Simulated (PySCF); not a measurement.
# What KT2 and PBE0 cost for C4H2F5O

C4H2F5O (SMILES C=C([O-])C(F)(F)C(F)(F)F) has 12 atoms, and is taken here with a charge of −1 and with spin multiplicity 1. An NMR calculation at the PBE0/pcSseg-1 level (180 basis functions) took 32 s in PySCF, on 1 thread of an Arm Neoverse V1.

Neighbour distances: C–F 1.33 to 1.38 Å, C–O 1.25 Å, C–C 1.35 to 1.58 Å, C–H 1.07 to 1.08 Å. NMR calculations with field gradients, computed with PySCF 2.14.0 (with in-house routines). Settings: density fitting. Each one ran with 1 thread of an Arm Neoverse V1.

| Method | Basis | Mean C shielding (ppm) | Mean H shielding (ppm) | HOMO–LUMO gap (eV) | Wall time | Notes |
| --- | --- | --- | --- | --- | --- | --- |
| KT2 | aug-cc-pVDZ (248 functions) | 84.7 | 29.11 | 2.71 | 73 s | also a triplet excitation and fields on a grid |
| PW91 | pcSseg-0 (94 functions) | 57.9 | 30.71 | 3.59 | 16 s | also a triplet excitation |
| PBE0 | pcSseg-1 (180 functions) | 67.1 | 29.18 | 5.91 | 32 s |  |

No ratio to KT2/aug-cc-pVDZ is drawn for PBE0/pcSseg-1, since the runs differ in settings.

Times are wall-clock times, each measured once on a host shared with other jobs, which makes it rough. The results hold for the settings shown, and need not be converged.
